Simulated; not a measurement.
# InSi2NH8O2: results and run times by method

InSi2NH8O2 has 14 atoms, and is taken here as neutral and with spin multiplicity 1. A run at the CCSD(T)/def2-SVP level (144 basis functions) needed 58 s, on 2 threads of an Arm Neoverse V2. Every run below took under a minute.

Neighbour distances include: In–O 2.22 Å, In–N 2.43 Å, Si–O 1.64 to 1.94 Å, Si–N 1.84 Å. Single points, computed with an electronic-structure code. Settings: core potential. Hardware for each run: 2 threads of an Arm Neoverse V2.

| Method | Basis | Energy (hartree) | Correlation energy (hartree) | Wall time | Notes |
| --- | --- | --- | --- | --- | --- |
| MP2 | def2-TZVPP (339 functions) | −977.43926 | −1.24333 | 20 s | 17 frozen orbitals |
| CCSD(T) | def2-SVP (144 functions) | −976.63661 | −0.91683 | 58 s | 17 frozen orbitals |

No cost ratio is given, since the runs differ in settings.

Another geometry was used too. Neighbour distances include: In–O 2.24 Å, In–N 2.45 Å, Si–O 1.59 to 1.90 Å, Si–N 1.82 Å. Single point, computed with an electronic-structure code. Settings: def2-SVP (144 functions); no search from other starts; core potential. r²SCAN-D4 took 3.9 s on 2 threads of an Arm Neoverse V2. Result: energy −978.84256 hartree, HOMO–LUMO gap 3.86 eV.

The CCSD(T)/def2-SVP run was launched with `dft run input.yaml --threads 2 --pin off --max-ram 6090MiB --events-out events.jsonl --progress --plain --runs-dir runs`.

Each time is the wall time of a single run on a shared host, where other jobs can slow it. The times of the program are those of a development build of December 2026. Unless noted, its times include a search for a lower state from other starts. Results belong to these settings; their convergence is not shown here.
